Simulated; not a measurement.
# The cost of calculations on CH2GeSn

CH2GeSn (SMILES [CH2]1[Ge]#[Sn]1) has 5 atoms, and is taken here as neutral and with spin multiplicity 3, which need not be its ground state. A run at the CCSD(T)/def2-TZVPP level (157 basis functions) finished in 3.3 min, on 2 threads of an Intel Xeon Platinum 8259CL (Cascade Lake). Every run below took under five minutes.

Neighbour distances: Sn–Ge 2.77 Å, Sn–C 2.39 Å, Ge–C 1.93 Å, C–H 1.10 Å. Single point, run with an electronic-structure code. Settings: def2-TZVPP (157 functions); unrestricted; core potential. CCSD(T) (14 frozen orbitals) took 3.3 min on 2 threads of an Intel Xeon Platinum 8259CL (Cascade Lake). Result: energy −2328.43833 hartree, correlation energy −0.72442 hartree.

Another geometry was used too. Neighbour distances: Sn–Ge 2.70 Å, Sn–C 2.25 Å, Ge–C 2.00 Å, C–H 1.09 Å. Single point, computed with an electronic-structure code. Settings: def2-SVP (82 functions); unrestricted; no search from other starts; core potential. r²SCAN-D4 took 2.7 s on 2 threads of an Intel Xeon Platinum 8259CL (Cascade Lake). Result: energy −2330.31427 hartree.

The CCSD(T)/def2-TZVPP run was launched with `dft run input.yaml --threads 2 --pin off --max-ram 4350MiB --events-out events.jsonl --progress --plain --runs-dir runs`.

Times are wall-clock times, each measured once on a shared host, where other jobs can slow it. The times of the program are those of a development build of December 2026. Unless noted, its times include a search for a lower state from other starts. Results belong to these settings; their convergence is not shown here.
